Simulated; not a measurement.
# What HF and r²SCAN cost for BSi2H4F

BSi2H4F (SMILES F[SiH2]B[SiH]) has 8 atoms, and is taken here as neutral and with spin multiplicity 1. A run at the r²SCAN-D4/def2-SVP level (84 basis functions) took 1.1 s, on 2 threads of an Arm Neoverse V2. Every run below took under ten seconds.

Neighbour distances: Si–F 1.65 Å, B–Si 1.82 to 1.95 Å, Si–H 1.47 to 1.48 Å, B–H 1.18 Å. Single points, computed with an electronic-structure code. Each run used 2 threads of an Arm Neoverse V2.
- r²SCAN-D4 (def2-SVP, 84 functions; no search from other starts): 1.1 s; energy −705.61658 hartree
- HF (STO-3G, 32 functions): 0.10 s; energy −695.79057 hartree

No cost ratio is given, since the runs differ in settings.

The r²SCAN-D4/def2-SVP run was launched with `dft run input.yaml --threads 2 --pin off --max-ram 4350MiB --events-out events.jsonl --progress --plain --runs-dir runs`.

Each time is the wall time of a single run on a host shared with other jobs, which makes it rough. The program was a development build of December 2026, and later builds may differ in speed. Unless noted, its times include a search for a lower state from other starts. Results belong to these settings; their convergence is not shown here.
